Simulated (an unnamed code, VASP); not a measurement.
# What PBE and PBE0 cost for CuS2

The system is a crystal of composition CuS2 with a charge of +2 per cell. A run at the PBE0 level (6 atoms, 4×4×1 k mesh) finished in 30 min in VASP, with 1 MPI rank on an Intel Xeon Platinum 8375C (Ice Lake).

Starting cell: 6 atoms, space group P6_3/mmc, edges of 3.139, 3.139 and 12.206 Å, angles of 90°, 90° and 60°, 17.36 Å³ per atom. Relaxation of cell and atoms, computed with the unnamed code. Settings: plane waves to 420 eV with PAW; a 7×7×2 k mesh; no spin polarisation; PBE. Result: no gap.

The cell is the same as at the start above. Single point with forces and stress, computed with VASP 6.6.1. Settings: plane waves to 520 eV with PAW (Cu, S); a 4×4×1 k mesh; no spin polarisation. PBE0 took 30 min with 1 MPI rank on an Intel Xeon Platinum 8375C (Ice Lake). Result: no gap, largest force 0.590 eV/Å.

The forces show that the atoms are well away from equilibrium. The time of PBE0 includes a first step with PBE, which took 40 s.

Each step of the PBE0 run was launched with `mpirun -np 1 vasp_std > vasp.out`.

Each time is the wall time of a single run on a shared host, where other jobs can slow it. The 4×4×1 mesh is coarse, and a denser one would cost more. The results hold for the settings shown, and need not be converged.
